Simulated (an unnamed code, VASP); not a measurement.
# The cost of calculations on Ga2AlAs3

The system is a crystal of composition Ga2AlAs3. A run at the r²SCAN level (6 atoms, 8×8×8 k mesh) finished in 75 min in VASP, with 1 MPI rank on an AMD EPYC (Zen 5).

Cell: 6 atoms, space group I4/mmm, edges of 8.497 Å, angles of 154.6°, 154.6° and 36.2°, 18.73 Å³ per atom. Single points with forces, stress and fields on a grid, run with VASP 6.6.1. Settings: no spin polarisation. Each run used 1 MPI rank on an AMD EPYC (Zen 5).

| Method | Basis | k mesh | Gap (eV) | Pressure (GPa) | Largest force (eV/Å) | Wall time |
| --- | --- | --- | --- | --- | --- | --- |
| PBE | PAW (Al, As, Ga_d), 500 eV | 10×10×10 | none | 2.7 | 0.046 | 15 min |
| r²SCAN | PAW (Al, As, Ga_d), 550 eV | 8×8×8 | none | 0.0 | 0.009 | 75 min |

No cost ratio is given, since the runs differ in settings. The time of r²SCAN includes a first step with PBE, which took 13 min.

Starting cell: 6 atoms, space group I4/mmm, edges of 8.504 Å, angles of 154.3°, 154.3° and 36.7°, 19.28 Å³ per atom. Relaxation of cell and atoms, run with the unnamed code. Settings: plane waves to 500 eV with PAW; an 8×8×8 k mesh; no spin polarisation; r²SCAN. Result: relaxed volume 18.73 Å³/atom, no gap.

Each step of the r²SCAN (VASP) run was launched with `mpirun -np 1 vasp_std > vasp.out`.

Times are wall-clock times, each measured once on a host shared with other jobs, which makes it rough. The unnamed code was a development build of December 2026. Results belong to these settings; their convergence is not shown here.
